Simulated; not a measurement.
# The cost of calculations on B18N17Se

The system is a supercell of composition B18N17Se with a charge of +1 per cell. A run at the HSE06 level (36 atoms, 1×1×1 shifted k mesh) needed 22 s, on one NVIDIA H100 GPU and 2 threads of an AMD EPYC 7R13 (Zen 3), building on an earlier run. Every run below took under a minute.

Cell: 36 atoms, edges of 7.465, 7.465 and 6.495 Å, angles of 90°, 90° and 120°, 8.71 Å³ per atom. Single points with forces, run with an electronic-structure code. Settings: a 1×1×1 shifted k mesh; no spin polarisation. Each one ran with one NVIDIA H100 GPU and 2 threads of an AMD EPYC 7R13 (Zen 3).
- PBE (plane waves to 550 eV with PAW (an earlier set)): 13 s; gap 3.61 eV, largest force 0.013 eV/Å
- r²SCAN (plane waves to 500 eV with PAW (an earlier set)): 10 s; gap 4.10 eV, largest force 0.352 eV/Å
- HSE06 (plane waves to 420 eV with PAW (an earlier set); started from an earlier run; also populations and analysis of states): 22 s; gap 4.92 eV, largest force 0.421 eV/Å

No ratio to PBE is drawn for r²SCAN or HSE06, since the runs differ in settings.

Each time is the wall time of a single run on a host shared with other jobs, which makes it rough. Other jobs may have used the GPU too. The program was a development build of December 2026, and later builds may differ in speed. Gaps lie between the cell's highest filled and lowest empty level on the k mesh. The 1×1×1 mesh is coarse, and a denser one would cost more. Results belong to these settings; their convergence is not shown here.
